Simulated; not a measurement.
# C5H7B2N at 3 levels of theory: results, times and hardware

C5H7B2N (SMILES Bc1cccc(B)n1) has 15 atoms, and is taken here as neutral and with spin multiplicity 1. A run at the CCSD(T)/def2-SVP level (147 basis functions) finished in 89 s, on 2 threads of an Intel Xeon at 2.5 GHz (Skylake/Cascade Lake).

Neighbour distances include: C–N 1.36 Å, C–C 1.40 to 1.42 Å, B–C 1.56 Å, C–H 1.10 Å. Single points, run with an electronic-structure code. Each run used 2 threads of an Intel Xeon at 2.5 GHz (Skylake/Cascade Lake).
- MP2 (def2-TZVPP, 346 functions; 8 frozen orbitals): 48 s; energy −298.46386 hartree, correlation energy −1.17011 hartree
- CCSD(T) (def2-SVP, 147 functions; 8 frozen orbitals): 89 s; energy −298.03303 hartree, correlation energy −1.06294 hartree

No ratio is drawn from the two times, since the runs differ in settings.

Another geometry was used too. Neighbour distances include: C–N 1.34 Å, C–C 1.38 to 1.41 Å, B–C 1.56 Å, C–H 1.08 Å. Single point, computed with an electronic-structure code. Settings: def2-SVP (147 functions); no search from other starts. r²SCAN-D4 took 7.5 s on 2 threads of an Intel Xeon at 2.5 GHz (Skylake/Cascade Lake). Result: energy −298.73118 hartree, HOMO–LUMO gap 2.70 eV.

The CCSD(T)/def2-SVP run was launched with `dft run input.yaml --threads 2 --pin off --max-ram 5220MiB --events-out events.jsonl --progress --plain --runs-dir runs`.

Each time is the wall time of a single run on a host shared with other jobs, which makes it rough. The times of the program are those of a development build of December 2026. Unless noted, its times include a search for a lower state from other starts. Results belong to these settings; their convergence is not shown here.
